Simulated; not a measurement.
# How long does CCSDT(Q) take for RuSi?

RuSi has 2 atoms, and is taken here as neutral and with spin multiplicity 3, which need not be its ground state. A run at the CCSDT(Q)/def2-TZVPP level (98 basis functions) finished in 94 s, on one NVIDIA H100 GPU and 2 threads of an AMD EPYC 7R13 (Zen 3). Every run below took under five minutes.

Neighbour distances: Ru–Si 2.03 Å. Single points, run with an electronic-structure code. Settings: def2-TZVPP (98 functions); core potential.

| Method | Energy (hartree) | Correlation energy (hartree) | Wall time | Hardware | Notes |
| --- | --- | --- | --- | --- | --- |
| BLYP | −384.31238 | – | 8.0 s | 1 × NVIDIA H100 + 2 threads, AMD EPYC 7R13 (Zen 3) | unrestricted |
| PBE | −384.20749 | – | 18 s | 1 × NVIDIA H100 + 2 threads, AMD EPYC 7R13 (Zen 3) | unrestricted |
| r²SCAN | −384.32968 | – | 11 s | 1 × NVIDIA H100 + 2 threads, AMD EPYC 7R13 (Zen 3) | unrestricted |
| HF | −382.98165 | – | 25 s | 1 thread, AMD EPYC 7R13 (Zen 3) | unrestricted |
| B3LYP | −384.36784 | – | 6.5 s | 1 × NVIDIA H100 + 2 threads, AMD EPYC 7R13 (Zen 3) | unrestricted |
| PBE0 | −384.17769 | – | 6.0 s | 1 × NVIDIA H100 + 2 threads, AMD EPYC 7R13 (Zen 3) | unrestricted |
| ωB97M-V | −384.19370 | – | 7.0 s | 1 × NVIDIA H100 + 2 threads, AMD EPYC 7R13 (Zen 3) | unrestricted |
| B2PLYP | −384.01558 | – | 4.0 s | 1 × NVIDIA H100 + 2 threads, AMD EPYC 7R13 (Zen 3) | 9 frozen orbitals; unrestricted |
| RPA@PBE | −383.52692 | −0.61105 | 9.5 s | 1 × NVIDIA H100 + 2 threads, AMD EPYC 7R13 (Zen 3) | 9 frozen orbitals; unrestricted |
| CCSD(T) | −383.37489 | −0.43792 | 33 s | 1 × NVIDIA H100 + 2 threads, AMD EPYC 7R13 (Zen 3) | 9 frozen orbitals; restricted open-shell |
| CCSDT(Q) | −383.37849 | −0.44152 | 94 s | 1 × NVIDIA H100 + 2 threads, AMD EPYC 7R13 (Zen 3) | 9 frozen orbitals; restricted open-shell |

No ratio to PBE is drawn for the higher levels, because of different settings or searches for a lower state. ⟨S²⟩ of the unrestricted determinant reaches 3.38, against 2.00 for a pure spin state. CCSDT(Q) lies 3.60 millihartree below CCSD(T). The T1 diagnostic reaches 0.077, so coupled cluster is less dependable here than usual.

Neighbour distances at the start: Ru–Si 2.08 Å. Geometry optimisations, run with an electronic-structure code. Settings: def2-TZVPP (98 functions); unrestricted; core potential. Hardware for each run: 2 threads of an Intel Xeon 6975P-C (Granite Rapids).

| Method | Energy (hartree) | Dipole (D) | Wall time | Notes |
| --- | --- | --- | --- | --- |
| PBE-D4 | −384.21120 | 1.05 | 13 s |  |
| r²SCAN-D4 | −384.33119 | 1.45 | 20 s |  |
| B3LYP-D4 | −384.37254 | 1.08 | 5.7 s |  |
| B2PLYP | −384.10981 | – | 34 s | 5 frozen orbitals |

No ratio to PBE-D4 is drawn for r²SCAN-D4, B3LYP-D4 or B2PLYP, because of possibly different numbers of steps. ⟨S²⟩ of the unrestricted determinant reaches 2.43, against 2.00 for a pure spin state.

The CCSDT(Q) run was launched with `dft run in.yaml --threads 2 --pin off --events-out ev --progress --plain --max-ram 24576MiB --backend cuda --devices 0, --max-vram 18GiB`.

Each time is the wall time of a single run on a host shared with other jobs, which makes it rough. Other jobs may have used the GPU too. The program was a development build of December 2026, and later builds may differ in speed. Unless noted, its times include a search for a lower state from other starts. The results hold for the settings shown, and need not be converged.
